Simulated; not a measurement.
# The cost of calculations on HfI2Cl2

HfI2Cl2 has 5 atoms, and is taken here with a charge of +1 and with spin multiplicity 2. A run at the B3LYP5/def2-TZVPD level (253 basis functions) needed 56 s, on 4 threads of an Intel Xeon 6975P-C (Granite Rapids). Every run below took under a minute.

Neighbour distances: Hf–I 2.68 Å, Hf–Cl 2.31 Å. Single points with forces, run with an electronic-structure code. Settings: def2-TZVPD (253 functions); unrestricted; core potential. Each one ran with 4 threads of an Intel Xeon 6975P-C (Granite Rapids).

| Method | Energy (hartree) | Wall time | Notes |
| --- | --- | --- | --- |
| BLYP | −1563.69632 | 33 s |  |
| B3LYP5 | −1563.69170 | 56 s | density fitting |

No cost ratio is given, since the runs differ in settings.

The B3LYP5 run was launched with `dft run in.yaml --threads 4 --pin off --events-out ev --progress --plain --max-ram 11315MiB`.

Each time is the wall time of a single run on a shared host, where other jobs can slow it. The program was a development build of December 2026, and later builds may differ in speed. Unless noted, its times include a search for a lower state from other starts. Results belong to these settings; their convergence is not shown here.
